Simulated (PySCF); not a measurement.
# Timings for C6H12OS: ωB97X-D and B3LYP

C6H12OS (SMILES CSC1CCC(O)C1) has 20 atoms, and is taken here as neutral and with spin multiplicity 1. A run at the B3LYP/def2-SVP level (176 basis functions) finished in 10 s in PySCF, on 1 thread of an Intel Xeon 6975P-C (Granite Rapids). Every run below took under a minute.

Neighbour distances include: C–S 1.81 to 1.84 Å, C–O 1.41 Å, C–C 1.53 to 1.55 Å, O–H 0.96 Å. NMR calculation with field gradients, computed with PySCF 2.14.0 (with in-house routines). Settings: pcSseg-1 (203 functions); density fitting; continuum solvent, dichloromethane. ωB97X-D took 35 s on 1 thread of an Intel Xeon 6975P-C (Granite Rapids). Result: mean C shielding 141.6 ppm, mean H shielding 29.52 ppm, HOMO–LUMO gap 10.89 eV.

The geometry is the same as above. Single point, computed with PySCF 2.14.0 (with in-house routines). Settings: def2-SVP (176 functions); density fitting; continuum solvent, dichloromethane. B3LYP took 10 s on 1 thread of an Intel Xeon 6975P-C (Granite Rapids). Result: energy −708.93700 hartree, HOMO–LUMO gap 6.85 eV, dipole 2.27 D.

Times are wall-clock times, each measured once on a shared host, where other jobs can slow it. The results hold for the settings shown, and need not be converged.
